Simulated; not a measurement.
# Timings for CH3Cl2NOW: r²SCAN and PBE0

CH3Cl2NOW (SMILES C[N]=[W](=[O])([Cl])[Cl]) has 9 atoms, and is taken here as neutral and with spin multiplicity 3, which need not be its ground state. A run at the PBE0/def2-SVPD level (176 basis functions) took 38 s, on 2 threads of an Arm Neoverse V2.

Neighbour distances include: W–Cl 2.29 Å, W–O 1.70 Å, W–N 1.73 Å, C–N 1.42 Å. Single point, computed with an electronic-structure code. Settings: def2-SVPD (176 functions); unrestricted; core potential. PBE0 took 38 s on 2 threads of an Arm Neoverse V2. Result: energy −1156.54645 hartree.

Another geometry was used too. Neighbour distances include: W–Cl 2.20 Å, W–O 1.68 Å, W–N 1.78 Å, C–N 1.41 Å. Single point, run with an electronic-structure code. Settings: def2-SVP (125 functions); unrestricted; no search from other starts; core potential. r²SCAN-D4 took 9.6 s on 2 threads of an Arm Neoverse V2. Result: energy −1156.93477 hartree.

The PBE0/def2-SVPD run was launched with `dft run input.yaml --threads 2 --pin off --max-ram 5220MiB --events-out events.jsonl --progress --plain --runs-dir runs`.

Times are wall-clock times, each measured once on a shared host, where other jobs can slow it. The times of the program are those of a development build of December 2026. Unless noted, its times include a search for a lower state from other starts. Results belong to these settings; their convergence is not shown here.
